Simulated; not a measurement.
Timings for Si2H3Cl2: PBE0, CCSD(T) and more

Si2H3Cl2 (SMILES Cl[SiH]1[SiH2][Cl+]1) has 7 atoms, and is taken here with a charge of +1 and with spin multiplicity 1. A run at the CCSD(T)/def2-SVP level (87 basis functions) took 2.9 s, on 1 thread of an Intel Xeon 6975P-C (Granite Rapids).

Neighbour distances: Si–Cl 2.00 to 2.28 Å, Si–Si 2.28 Å, Si–H 1.48 Å. Single points, computed with an electronic-structure code. Hardware for each run: 1 thread of an Intel Xeon 6975P-C (Granite Rapids).

Method   Basis                       Energy (hartree)  Correlation energy (hartree)  HOMO–LUMO gap (eV)  Wall time  Notes
PBE0     def2-TZVPD (205 functions)  −1500.47282       –                             6.89                11 s       also forces
MP2      def2-TZVPP (210 functions)  −1499.05724       −0.59614                      –                   6.0 s      20 frozen orbitals
CCSD(T)  def2-SVP (87 functions)     −1498.43937       −0.50970                      –                   2.9 s      20 frozen orbitals

No ratio to PBE0/def2-TZVPD is drawn for MP2/def2-TZVPP or CCSD(T)/def2-SVP, since the runs differ in settings.

The CCSD(T)/def2-SVP run was launched with:
    dft run input.yaml --threads 1 --pin off --max-ram 2610MiB --events-out events.jsonl --progress --plain --runs-dir runs

Each time is the wall time of a single run on a shared host, where other jobs can slow it. The program was a development build of December 2026, and later builds may differ in speed. Unless noted, its times include a search for a lower state from other starts. Results belong to these settings; their convergence is not shown here.
